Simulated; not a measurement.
# CdZnGe2P4 at 2 levels of theory: results, times and hardware

The system is a periodic cell of composition CdZnGe2P4. A run at the HSE06 level (64 atoms, 1×1×1 k mesh) needed 22 s, on one NVIDIA GB200 GPU and 8 threads of an Arm Neoverse V2.

Cell: 64 atoms, space group P1, edges of 11.123, 11.129 and 10.801 Å, angles of 90°, 20.89 Å³ per atom. Single point with forces, populations and analysis of states, run with an electronic-structure code. Settings: plane waves to 420 eV with PAW; a 1×1×1 k mesh; no spin polarisation. HSE06 took 22 s on one NVIDIA GB200 GPU and 8 threads of an Arm Neoverse V2. Result: gap 1.82 eV, largest force 0.550 eV/Å.

The forces show that the atoms are well away from equilibrium.

Starting cell: 64 atoms, space group P1, edges of 11.138, 11.138 and 10.773 Å, angles of 90°, 20.88 Å³ per atom. Relaxation of the atoms and part of the cell, computed with an electronic-structure code. Further output: populations. Settings: plane waves to 420 eV with PAW; a 1×1×1 shifted k mesh; no spin polarisation; symmetry off. PBEsol took 6.8 s on one NVIDIA GB200 GPU and 8 threads of an Arm Neoverse V2. Result: relaxed volume 20.89 Å³/atom, gap 1.38 eV.

The HSE06 run was launched with `dft run in.yaml --threads 8 --pin off --max-ram 118750MiB --runs-dir r --events-out ev --progress --plain --backend cuda --devices 0, --max-vram 170GiB`.

Times are wall-clock times, each measured once on a shared host, where other jobs can slow it. Other jobs may have used the GPU too. The program was a development build of December 2026, and later builds may differ in speed. Gaps are read on the k mesh, which can miss the band edges. The results hold for the settings shown, and need not be converged.
